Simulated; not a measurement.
Al2N2 at 4 levels of theory: results, times and hardware

Al2N2 has 4 atoms, and is taken here with a charge of −1 and with spin multiplicity 2. A run at the CCSD(T)/def2-TZVPD level (160 basis functions) took 8.0 s, on 4 threads of an Intel Xeon Platinum 8581C (Emerald Rapids), building on an earlier run. Every run below took under ten seconds.

Neighbour distances: Al–N 2.00 Å, N–N 1.26 Å. Single points, computed with an electronic-structure code. Settings: def2-TZVPD (160 functions); unrestricted; no search from other starts; started from an earlier run. Each one ran with 4 threads of an Intel Xeon Platinum 8581C (Emerald Rapids).

Method     Energy (hartree)  Correlation energy (hartree)  Wall time  Notes
PBE-D4     −594.02388        –                             2.9 s
r²SCAN-D4  −594.28910        –                             4.5 s
PBE0-D4    −594.05263        –                             1.7 s
CCSD(T)    −593.31608        −0.57011                      8.0 s      12 frozen orbitals

No ratio to PBE-D4 is drawn for r²SCAN-D4, PBE0-D4 or CCSD(T), because of different settings or a start from an earlier run. The highest filled level lies above zero in at least one run, where the extra charge is then held only by the finite basis.

The CCSD(T) run was launched with:
    dft run in.yaml --threads 4 --pin off --events-out ev --progress --plain --max-ram 3916MiB

Each time is the wall time of a single run on a shared host, where other jobs can slow it. The times of the program are those of a development build of December 2026. The results hold for the settings shown, and need not be converged.
